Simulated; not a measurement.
# CaSbF5 at 2 levels of theory: results, times and hardware

The system is a periodic cell of composition CaSbF5. A run at the r²SCAN level (14 atoms, 4×4×3 k mesh) needed 52 s, on 1 thread of an Intel Xeon 6975P-C (Granite Rapids). Every run below took under a minute.

Cell: 14 atoms, edges of 5.984, 5.984 and 8.294 Å, angles of 110.3°, 110.3° and 72.3°, 18.26 Å³ per atom. Single points with forces, stress, populations and field gradients, computed with an electronic-structure code. Settings: a 4×4×3 k mesh; no spin polarisation. Hardware for each run: 1 thread of an Intel Xeon 6975P-C (Granite Rapids).
- PBE (plane waves to 420 eV with PAW): 23 s; gap 3.03 eV, pressure 0.6 GPa, largest force 0.178 eV/Å
- r²SCAN (plane waves to 500 eV with PAW; also fields on a grid): 52 s; gap 3.25 eV, pressure −1.8 GPa, largest force 0.259 eV/Å

No cost ratio is given, since the runs differ in settings.

The r²SCAN run was launched with `dft run input.yaml --threads 1 --pin off --max-ram 2560MiB --backend cpu --events-out ev --progress --plain --runs-dir out`.

Times are wall-clock times, each measured once on a host shared with other jobs, which makes it rough. The program was a development build of December 2026, and later builds may differ in speed. Gaps are read on the k mesh, which can miss the band edges. The results hold for the settings shown, and need not be converged.
